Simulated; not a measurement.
# How long does CCSD(T) take for CH4MgS?

CH4MgS has 7 atoms, and is taken here as neutral and with spin multiplicity 1. A run at the CCSD(T)/def2-TZVPP level (161 basis functions) needed 9.0 s, on 2 threads of an Intel Xeon 6975P-C (Granite Rapids). Every run below took under ten seconds.

Neighbour distances: Mg–S 2.30 Å, Mg–C 2.07 Å, S–H 1.34 Å, C–H 1.09 Å. Single points, computed with an electronic-structure code. Each run used 2 threads of an Intel Xeon 6975P-C (Granite Rapids).

| Method | Basis | Energy (hartree) | Correlation energy (hartree) | HOMO–LUMO gap (eV) | Wall time | Notes |
| --- | --- | --- | --- | --- | --- | --- |
| BLYP-D4 | def2-TZVPP (161 functions) | −638.83357 | – | – | 0.85 s |  |
| PBE-D4 | def2-TZVPP (161 functions) | −638.49394 | – | – | 0.85 s |  |
| B97M-V | def2-TZVPP (161 functions) | −638.70444 | – | – | 2.6 s |  |
| r²SCAN-D4 | def2-TZVPP (161 functions) | −638.76840 | – | – | 1.4 s |  |
| B3LYP-D4 | def2-TZVPP (161 functions) | −638.90005 | – | – | 1.0 s |  |
| PBE0-D4 | def2-TZVPP (161 functions) | −638.55370 | – | 5.98 | 1.0 s |  |
| ωB97M-V | def2-TZVPP (161 functions) | −638.78448 | – | – | 3.2 s |  |
| B2PLYP | def2-TZVPP (161 functions) | −638.61566 | – | – | 1.8 s | 7 frozen orbitals |
| MP2 | def2-QZVPP (310 functions) | −638.05679 | −0.63283 | – | 5.5 s | 7 frozen orbitals |
| RPA@PBE | def2-TZVPP (161 functions) | −638.31054 | −0.93665 | – | 1.9 s | 7 frozen orbitals |
| CCSD(T) | def2-TZVPP (161 functions) | −638.02552 | −0.62374 | – | 9.0 s | 7 frozen orbitals |

At the same numerical settings on the same kind of machine, B2PLYP/def2-TZVPP took about 0.68 times as long as B97M-V/def2-TZVPP, RPA@PBE/def2-TZVPP about 0.70 times and CCSD(T)/def2-TZVPP about 3.4 times. A ratio under one can come from fewer iterations or a quieter host. No ratio to B97M-V/def2-TZVPP is drawn for MP2/def2-QZVPP, since the runs differ in settings.

The CCSD(T)/def2-TZVPP run was launched with `dft run in.yaml --threads 2 --pin off --events-out ev --progress --plain --max-ram 4352MiB`.

Times are wall-clock times, each measured once on a host shared with other jobs, which makes it rough. The times of the program are those of a development build of December 2026. Unless noted, its times include a search for a lower state from other starts. The results hold for the settings shown, and need not be converged.
